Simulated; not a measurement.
# Timings for C8H21GaSe: PBE, PBE0 and more

C8H21GaSe has 31 atoms, and is taken here with a charge of +1 and with spin multiplicity 2. A run at the PBE0-D4/def2-SVP level (281 basis functions) needed 44 s, on 4 threads of an Arm Neoverse V2. Every run below took under a minute.

Neighbour distances include: Ga–Se 2.69 Å, C–Se 1.96 Å, Ga–C 2.02 Å, C–C 1.53 to 1.54 Å. Single points, computed with an electronic-structure code. Settings: def2-SVP (281 functions); unrestricted; no search from other starts. Each run used 4 threads of an Arm Neoverse V2.
- PBE-D4 (started from an earlier run): 15 s; energy −4641.76434 hartree
- PBE0-D4: 44 s; energy −4641.93926 hartree
- r²SCANh-D4 (started from an earlier run): 55 s; energy −4642.61161 hartree

No ratio to PBE-D4 is drawn for PBE0-D4 or r²SCANh-D4, because of different settings or a start from an earlier run.

The PBE0-D4 run was launched with `dft run in.yaml --threads 4 --pin off --events-out ev --progress --plain --max-ram 6963MiB`.

Each time is the wall time of a single run on a host shared with other jobs, which makes it rough. The times of the program are those of a development build of December 2026. The results hold for the settings shown, and need not be converged.
